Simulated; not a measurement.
# Si2NH5 at 6 levels of theory: results, times and hardware

Si2NH5 has 8 atoms, and is taken here as neutral and with spin multiplicity 1. A run at the CCSD(T)/def2-TZVPP level (185 basis functions) took 29 s, on 2 threads of an Arm Neoverse V2. Every run below took under a minute.

Neighbour distances: Si–Si 2.17 Å, Si–N 1.96 Å, Si–H 1.49 to 1.55 Å, N–H 1.02 Å. Single points, run with an electronic-structure code. Settings: def2-TZVPP (185 functions). Each run used 2 threads of an Arm Neoverse V2.

| Method | Energy (hartree) | Correlation energy (hartree) | HOMO–LUMO gap (eV) | Wall time | Notes |
| --- | --- | --- | --- | --- | --- |
| PBE-D4 | −636.35152 | – | – | 1.8 s |  |
| r²SCAN-D4 | −636.62341 | – | – | 3.2 s |  |
| B3LYP-D4 | −636.76385 | – | – | 2.4 s |  |
| PBE0-D4 | −636.40475 | – | 4.24 | 2.4 s |  |
| ωB97M-V | −636.63310 | – | – | 8.0 s |  |
| CCSD(T) | −635.70499 | −0.53271 | – | 29 s | 11 frozen orbitals |

With matching settings and hardware, r²SCAN-D4 took about 1.8 times as long as PBE-D4, ωB97M-V about 4.6 times and CCSD(T) about 16 times.

The CCSD(T) run was launched with `dft run in.yaml --threads 2 --pin off --events-out ev --progress --plain --max-ram 4352MiB`.

Each time is the wall time of a single run on a host shared with other jobs, which makes it rough. The program was a development build of December 2026, and later builds may differ in speed. Unless noted, its times include a search for a lower state from other starts. Results belong to these settings; their convergence is not shown here.
